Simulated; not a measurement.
# BSi2H5OClF at 8 levels of theory: results, times and hardware

BSi2H5OClF (SMILES B[Si](F)(Cl)O[SiH3]) has 11 atoms, and is taken here as neutral and with spin multiplicity 1. A run at the CCSD(T)/def2-TZVPP level (289 basis functions) took 5.9 min, on 4 threads of an AMD EPYC 7R43 (Zen 3). Every run below took under ten minutes.

Neighbour distances include: Si–Cl 2.06 Å, Si–F 1.59 Å, Si–O 1.61 to 1.65 Å, B–Si 1.99 Å. Single points, computed with an electronic-structure code. Each run used 4 threads of an AMD EPYC 7R43 (Zen 3).

| Method | Basis | Energy (hartree) | Correlation energy (hartree) | HOMO–LUMO gap (eV) | Dipole (D) | Wall time | Notes |
| --- | --- | --- | --- | --- | --- | --- | --- |
| PBE-D4 | def2-TZVPP (289 functions) | −1241.69470 | – | 3.59 | 1.33 | 3.7 s | also forces |
| r²SCAN-D4 | def2-TZVPP (289 functions) | −1242.23140 | – | 4.23 | 1.41 | 7.0 s | also forces |
| B3LYP-D4 | def2-TZVPP (289 functions) | −1242.49015 | – | 5.50 | 1.46 | 8.5 s | also forces |
| PBE0-D4 | def2-TZVPP (289 functions) | −1241.80175 | – | 5.90 | – | 5.5 s |  |
| ωB97X-V | def2-TZVPP (289 functions) | −1242.18626 | – | 10.52 | – | 12 s |  |
| B2PLYP | def2-TZVPP (289 functions) | −1241.91331 | – | – | – | 9.0 s | 18 frozen orbitals |
| MP2 | def2-QZVPP (531 functions) | −1240.71914 | −1.08861 | – | – | 32 s | 18 frozen orbitals |
| CCSD(T) | def2-TZVPP (289 functions) | −1240.68283 | −1.09391 | – | – | 5.9 min | 18 frozen orbitals |

On like hardware and at like settings, r²SCAN-D4/def2-TZVPP took about 1.9 times as long as PBE-D4/def2-TZVPP, and B3LYP-D4/def2-TZVPP about 2.3 times. No ratio to PBE-D4/def2-TZVPP is drawn for the other higher levels, since the runs differ in settings.

The CCSD(T)/def2-TZVPP run was launched with `dft run in.yaml --threads 4 --pin off --events-out ev --progress --plain --max-ram 10444MiB`.

Times are wall-clock times, each measured once on a shared host, where other jobs can slow it. The program was a development build of December 2026, and later builds may differ in speed. Unless noted, its times include a search for a lower state from other starts. Results belong to these settings; their convergence is not shown here.
